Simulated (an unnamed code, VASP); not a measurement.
# Hf7NbO16 at 3 levels of theory: results, times and hardware

The system is a supercell of composition Hf7NbO16. A run at the HSE06 level (24 atoms, 1×1×1 shifted k mesh) took 1.8 min in the unnamed code, on 8 threads of an Arm Neoverse V1, building on an earlier run.

Cell: 24 atoms, edges of 7.471, 6.784 and 7.336 Å, angles of 63.8°, 65.7° and 61.7°, 11.83 Å³ per atom. Single points with forces, computed with the unnamed code. Settings: a 1×1×1 shifted k mesh; spin-polarised; total moment held. Hardware for each run: 8 threads of an Arm Neoverse V1.

| Method | Basis | Gap (eV) | Largest force (eV/Å) | Net moment (μB) | Wall time | Notes |
| --- | --- | --- | --- | --- | --- | --- |
| PBE | PAW (an earlier set), 550 eV | 0.45 | 0.024 | 1.00 | 8.1 s |  |
| r²SCAN | PAW (an earlier set), 500 eV | 0.82 | 0.179 | 1.00 | 13 s |  |
| HSE06 | PAW (an earlier set), 420 eV | 2.13 | 0.268 | 1.00 | 1.8 min | started from an earlier run; also populations, field gradients and analysis of states |

No ratio to PBE is drawn for r²SCAN or HSE06, since the runs differ in settings.

Another structure of this composition: 24 atoms, edges of 7.373, 6.698 and 7.244 Å, angles of 63.7°, 65.6° and 61.8°, 11.38 Å³ per atom. Single point with forces, stress, populations and field gradients, computed with VASP 6.6.1. Settings: plane waves to 520 eV with PAW (Hf_pv, Nb_sv, O); a 3×3×3 k mesh; spin-polarised; r²SCAN. Result: gap 0.60 eV, pressure −1.4 GPa, largest force 0.401 eV/Å, net moment 1.00 μB.

The HSE06 run was launched with `dft run input.yaml --threads 8 --pin off --max-ram 18841MiB --backend cpu --events-out ev --progress --plain --runs-dir out`.

Each time is the wall time of a single run on a host shared with other jobs, which makes it rough. The times of the unnamed code are those of a development build of December 2026. With spin, its times can include a search for a lower state. Gaps lie between the cell's highest filled and lowest empty level on the k mesh. The 1×1×1 mesh is coarse, and a denser one would cost more. Results belong to these settings; their convergence is not shown here.
